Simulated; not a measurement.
# How long does r²SCAN take for TbAg2?

The system is a crystal of composition TbAg2. A run at the r²SCAN level (3 atoms, 10×10×10 k mesh) needed 99 s, on 4 threads of an Arm Neoverse V2.

Cell: 3 atoms, space group I4/mmm, edges of 5.317 Å, angles of 139.2°, 139.2° and 59.1°, 21.21 Å³ per atom. Single points with forces, stress and bands on a path, computed with an electronic-structure code. Settings: all-electron LAPW; a 10×10×10 k mesh; spin-polarised. Each run used 4 threads of an Arm Neoverse V2.

| Method | Gap (eV) | Pressure (GPa) | Net moment (μB) | Wall time |
| --- | --- | --- | --- | --- |
| LDA | none | −5.0 | 5.88 | 4.1 min |
| PBEsol | none | −1.4 | 5.93 | 5.5 min |
| r²SCAN | none | 1.1 | 6.13 | 99 s |

No ratio to LDA is drawn for r²SCAN, because of possibly different states.

The r²SCAN run was launched with `dft run input.yaml --threads 4 --pin off --max-ram 12288MiB --backend cpu --events-out ev --progress --plain --runs-dir out`.

Times are wall-clock times, each measured once on a host shared with other jobs, which makes it rough. The program was a development build of December 2026, and later builds may differ in speed. With spin, its times can include a search for a lower state. Some runs may not have reached the lowest state. Results belong to these settings; their convergence is not shown here.
